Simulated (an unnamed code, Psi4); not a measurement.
# What SVWN5 and MP2 cost for C4H8OS

C4H8OS (SMILES CCSC(C)=O) has 14 atoms, and is taken here as neutral and with spin multiplicity 1.

Neighbour distances: C–S 1.77 to 1.80 Å, C–O 1.20 Å, C–C 1.50 to 1.52 Å, C–H 1.09 Å. Single points, run with Psi4 1.11. Settings: 6-31G* (104 functions). Each run used 1 thread of an AMD EPYC 7R43 (Zen 3).

| Method | Energy (hartree) | Correlation energy (hartree) | HOMO–LUMO gap (eV) | Dipole (D) | Wall time | Notes |
| --- | --- | --- | --- | --- | --- | --- |
| SVWN5 | −627.25448 | – | 4.50 | 0.85 | 46 s | also forces |
| HF | −628.50764 | – | 14.04 | 1.28 | 13 s | also forces |
| MP2 | −629.32121 | −0.81357 | – | – | 12 s | 10 frozen orbitals |
| CCSD | −629.37706 | −0.86942 | – | – | 85 s | 10 frozen orbitals |

No ratio to SVWN5 is drawn for MP2 or CCSD, since the runs differ in settings. MP2 gives 94 % of the correlation energy of CCSD.

The geometry is the same as above. Single points, run with the unnamed code. Each run used 1 thread of an Arm Neoverse V2.

| Method | Basis | Energy (hartree) | Correlation energy (hartree) | HOMO–LUMO gap (eV) | Notes |
| --- | --- | --- | --- | --- | --- |
| B3LYP | 6-31G* (110 functions) | −630.66763 | – | 6.51 |  |
| B2PLYP | def2-TZVP (240 functions) | −630.44144 | – | – | 10 frozen orbitals |
| MP2 | pcseg-2 (296 functions) | −629.69486 | −1.07373 | – | 10 frozen orbitals; no search from other starts |

No ratio to B3LYP/6-31G* is drawn for B2PLYP/def2-TZVP or MP2/pcseg-2, since the runs differ in settings.

The MP2/pcseg-2 run was launched with `dft run molecule.yaml --threads 1 --pin off --max-ram 3480MiB --events-out events.jsonl --progress --plain --runs-dir runs`.

Each time is the wall time of a single run on a shared host, where other jobs can slow it. The unnamed code was a development build of December 2026. Results belong to these settings; their convergence is not shown here.
